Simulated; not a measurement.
Timings for C3H8OSSi: r²SCAN, CCSD(T) and more

C3H8OSSi (SMILES [SiH3]C1COC1S) has 14 atoms, and is taken here as neutral and with spin multiplicity 1. A run at the CCSD(T)/def2-SVP level (132 basis functions) needed 8.4 s, on 2 threads of an Intel Xeon 6975P-C (Granite Rapids). Every run below took under ten seconds.

Neighbour distances include: C–S 1.83 Å, Si–C 1.89 Å, C–O 1.42 to 1.44 Å, C–C 1.55 Å. Single points, computed with an electronic-structure code. Each run used 2 threads of an Intel Xeon 6975P-C (Granite Rapids).

Method   Basis                       Energy (hartree)  Correlation energy (hartree)  HOMO–LUMO gap (eV)  Dipole (D)  Wall time  Notes
PBE0     def2-SVPD (198 functions)   −881.17014        –                             7.19                1.37        6.0 s      also forces
MP2      def2-TZVPP (320 functions)  −880.67414        −1.04138                      –                   –           7.5 s      14 frozen orbitals
CCSD(T)  def2-SVP (132 functions)    −880.09631        −0.92657                      –                   –           8.4 s      14 frozen orbitals

No ratio to PBE0/def2-SVPD is drawn for MP2/def2-TZVPP or CCSD(T)/def2-SVP, since the runs differ in settings.

Another geometry was used too. Neighbour distances include: C–S 1.85 Å, Si–C 1.90 Å, C–O 1.40 to 1.43 Å, C–C 1.53 Å. Single point, run with an electronic-structure code. Settings: def2-SVP (132 functions); no search from other starts. r²SCAN-D4 took 1.6 s on 2 threads of an Intel Xeon 6975P-C (Granite Rapids). Result: energy −881.46018 hartree, HOMO–LUMO gap 5.68 eV.

The CCSD(T)/def2-SVP run was launched with:
    dft run input.yaml --threads 2 --pin off --max-ram 5220MiB --events-out events.jsonl --progress --plain --runs-dir runs

Each time is the wall time of a single run on a host shared with other jobs, which makes it rough. The program was a development build of December 2026, and later builds may differ in speed. Unless noted, its times include a search for a lower state from other starts. The results hold for the settings shown, and need not be converged.
